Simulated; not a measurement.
# C8H5O5W: results and run times by method

C8H5O5W has 19 atoms, and is taken here as neutral and with spin multiplicity 2. A run at the PBE0-D4/def2-SVP level (239 basis functions) took 17 s, on 4 threads of an Arm Neoverse V1, building on an earlier run. Every run below took under a minute.

Neighbour distances: W–C 2.01 to 2.61 Å, C–O 1.16 to 1.17 Å, C–C 1.40 to 1.42 Å, C–H 1.10 Å. Single points, run with an electronic-structure code. Settings: def2-SVP (239 functions); unrestricted; no search from other starts; core potential; started from an earlier run. Each one ran with 4 threads of an Arm Neoverse V1.

| Method | Energy (hartree) | Wall time |
| --- | --- | --- |
| PBE-D4 | −749.95832 | 11 s |
| PBE0-D4 | −749.86669 | 17 s |

No cost ratio is given, because of a start from an earlier run.

The PBE0-D4 run was launched with `dft run in.yaml --threads 4 --pin off --events-out ev --progress --plain --max-ram 6963MiB`.

Each time is the wall time of a single run on a shared host, where other jobs can slow it. The times of the program are those of a development build of December 2026. Results belong to these settings; their convergence is not shown here.
